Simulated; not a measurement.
# Timings for Mo23Te49: PBE, HSE06 and more

The system is a supercell of composition Mo23Te49 with a charge of −1 per cell. A run at the HSE06 level (72 atoms, 1×1×1 shifted k mesh) finished in 3.0 min, on one NVIDIA H100 GPU and 4 threads of an AMD EPYC 7R13 (Zen 3), building on an earlier run. Every run below took under five minutes.

Cell: 72 atoms, edges of 12.031, 12.031 and 13.773 Å, angles of 90°, 90° and 120°, 23.98 Å³ per atom. Single points with forces, computed with an electronic-structure code. Settings: spin-polarised; total moment held. Each one ran with one NVIDIA H100 GPU and 4 threads of an AMD EPYC 7R13 (Zen 3).

| Method | Basis | k mesh | Gap (eV) | Largest force (eV/Å) | Net moment (μB) | Wall time | Notes |
| --- | --- | --- | --- | --- | --- | --- | --- |
| PBE | PAW (an earlier set), 420 eV | 2×2×2 shifted | 0.07 | 0.174 | 1.00 | 46 s | started from an earlier run; also populations, field gradients and analysis of states |
| r²SCAN | PAW (an earlier set), 500 eV | 2×2×2 shifted | 0.27 | 0.364 | 1.00 | 41 s |  |
| HSE06 | PAW (an earlier set), 420 eV | 1×1×1 shifted | – | 0.565 | – | 3.0 min | started from an earlier run; also populations, field gradients and analysis of states |

No ratio to PBE is drawn for r²SCAN or HSE06, since the runs differ in settings. At one k point in this cell, the results of HSE06 may be off.

Each time is the wall time of a single run on a host shared with other jobs, which makes it rough. Other jobs may have used the GPU too. The times of the program are those of a development build of December 2026. With spin, its times can include a search for a lower state. Gaps lie between the cell's highest filled and lowest empty level on the k mesh. The results hold for the settings shown, and need not be converged.
